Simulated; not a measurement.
What PBE and RPA@PBE cost for VO

VO has 2 atoms, and is taken here with a charge of +1 and with spin multiplicity 3, which need not be its ground state. A run at the RPA@PBE/def2-TZVPP level (95 basis functions) finished in 5.0 s, on one NVIDIA H100 GPU and 2 threads of an AMD EPYC 7R13 (Zen 3). Every run below took under a minute.

Neighbour distances: V–O 1.57 Å. Single points, computed with an electronic-structure code. Settings: def2-TZVPP (95 functions); unrestricted.

Method   Energy (hartree)  Correlation energy (hartree)  Wall time  Hardware                                            Notes
PBE      −1018.67846       –                             8.0 s      1 × NVIDIA H100 + 2 threads, AMD EPYC 7R13 (Zen 3)
r²SCAN   −1018.90312       –                             3.8 s      1 × NVIDIA H100 + 2 threads, AMD EPYC 7R13 (Zen 3)  also forces
HF       −1017.50812       –                             22 s       1 thread, AMD EPYC 7R13 (Zen 3)
B3LYP    −1018.97760       –                             1.6 s      1 × NVIDIA H100 + 2 threads, AMD EPYC 7R13 (Zen 3)
PBE0     −1018.67271       –                             1.6 s      1 × NVIDIA H100 + 2 threads, AMD EPYC 7R13 (Zen 3)  also forces
r²SCANh  −1018.87978       –                             3.4 s      1 × NVIDIA H100 + 2 threads, AMD EPYC 7R13 (Zen 3)
B2PLYP   −1018.67175       –                             2.5 s      1 × NVIDIA H100 + 2 threads, AMD EPYC 7R13 (Zen 3)  10 frozen orbitals
RPA@PBE  −1018.03696       −0.61148                      5.0 s      1 × NVIDIA H100 + 2 threads, AMD EPYC 7R13 (Zen 3)  10 frozen orbitals

No ratio to PBE is drawn for the higher levels, because of different settings or searches for a lower state. ⟨S²⟩ of the unrestricted determinant reaches 2.66, against 2.00 for a pure spin state.

The RPA@PBE run was launched with:
    dft run in.yaml --threads 2 --pin off --events-out ev --progress --plain --max-ram 16896MiB --backend cuda --devices 0, --max-vram 18GiB

Each time is the wall time of a single run on a shared host, where other jobs can slow it. Other jobs may have used the GPU too. The times of the program are those of a development build of December 2026. Unless noted, its times include a search for a lower state from other starts. The results hold for the settings shown, and need not be converged.
